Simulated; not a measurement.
# AlNH5 at 2 levels of theory: results, times and hardware

AlNH5 has 7 atoms, and is taken here as neutral and with spin multiplicity 2. A geometry optimisation at the BHLYP-D4/def2-SVP level (57 basis functions) finished in 7.6 s, on 1 thread of an Arm Neoverse V2. Every run below took under ten seconds.

Neighbour distances at the start: Al–N 2.12 Å, Al–H 1.60 Å, N–H 1.01 to 1.03 Å. Geometry optimisation, computed with an electronic-structure code. Settings: def2-SVP (57 functions); unrestricted. BHLYP-D4 took 7.6 s on 1 thread of an Arm Neoverse V2. Result: energy −300.00148 hartree, dipole 5.72 D.

Neighbour distances at the start: Al–N 2.15 Å, Al–H 1.62 Å, N–H 1.03 to 1.04 Å. Geometry optimisation, run with an electronic-structure code. Settings: def2-SVP (57 functions); unrestricted. BLYP-D4 took 6.5 s on 1 thread of an Intel Xeon 6975P-C (Granite Rapids). Result: energy −300.00592 hartree, dipole 5.62 D.

The BHLYP-D4 run was launched with `dft run input.yaml --threads 1 --pin off --max-ram 2048MiB --backend cpu --events-out ev --progress --plain --runs-dir out`.

Times are wall-clock times, each measured once on a shared host, where other jobs can slow it. The times of the program are those of a development build of December 2026. Unless noted, its times include a search for a lower state from other starts. Results belong to these settings; their convergence is not shown here.
